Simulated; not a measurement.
# Mo18PS34 at 3 levels of theory: results, times and hardware

The system is a supercell of composition Mo18PS34 with a charge of +1 per cell. A run at the HSE06 level (53 atoms, 1×1×1 shifted k mesh) needed 16 s, on one NVIDIA H100 GPU and 2 threads of an AMD EPYC 7R13 (Zen 3), building on an earlier run. Every run below took under a minute.

Cell: 53 atoms, edges of 9.367, 9.367 and 12.083 Å, angles of 90°, 90° and 120°, 17.32 Å³ per atom. Single points with forces, run with an electronic-structure code. Settings: a 1×1×1 shifted k mesh; no spin polarisation. Each one ran with one NVIDIA H100 GPU and 2 threads of an AMD EPYC 7R13 (Zen 3).
- PBE (plane waves to 550 eV with PAW (an earlier set)): 4.2 s; gap 0.47 eV, largest force 0.022 eV/Å
- r²SCAN (plane waves to 500 eV with PAW (an earlier set)): 4.2 s; gap 0.50 eV, largest force 0.383 eV/Å
- HSE06 (plane waves to 420 eV with PAW (an earlier set); started from an earlier run; also populations and analysis of states): 16 s; largest force 0.822 eV/Å

No ratio to PBE is drawn for r²SCAN or HSE06, since the runs differ in settings. At one k point in this cell, the results of HSE06 may be off.

Each time is the wall time of a single run on a shared host, where other jobs can slow it. Other jobs may have used the GPU too. The times of the program are those of a development build of December 2026. Gaps lie between the cell's highest filled and lowest empty level on the k mesh. The 1×1×1 mesh is coarse, and a denser one would cost more. Results belong to these settings; their convergence is not shown here.
